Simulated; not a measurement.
Timings for C5H10N: r²SCAN and PBE0

C5H10N (SMILES C1=CC[NH2+]CC1) has 16 atoms, and is taken here with a charge of +1 and with spin multiplicity 3, which need not be its ground state. A run at the PBE0/def2-SVPD level (200 basis functions) took 5.7 s, on 4 threads of an Arm Neoverse V1.

Neighbour distances: C–N 1.51 to 1.52 Å, C–C 1.34 to 1.52 Å, N–H 1.03 Å, C–H 1.09 to 1.11 Å. Single point, computed with an electronic-structure code. Settings: def2-SVPD (200 functions); unrestricted. PBE0 took 5.7 s on 4 threads of an Arm Neoverse V1. Result: energy −250.42776 hartree.

Another geometry was used too. Neighbour distances: C–N 1.49 Å, C–C 1.32 to 1.52 Å, N–H 1.03 Å, C–H 1.08 to 1.09 Å. Single point, run with an electronic-structure code. Settings: def2-SVP (134 functions); unrestricted; no search from other starts. r²SCAN-D4 took 3.6 s on 4 threads of an Arm Neoverse V1. Result: energy −250.55237 hartree.

The PBE0/def2-SVPD run was launched with:
    dft run input.yaml --threads 4 --pin off --max-ram 7830MiB --events-out events.jsonl --progress --plain --runs-dir runs

Each time is the wall time of a single run on a host shared with other jobs, which makes it rough. The times of the program are those of a development build of December 2026. Unless noted, its times include a search for a lower state from other starts. Results belong to these settings; their convergence is not shown here.
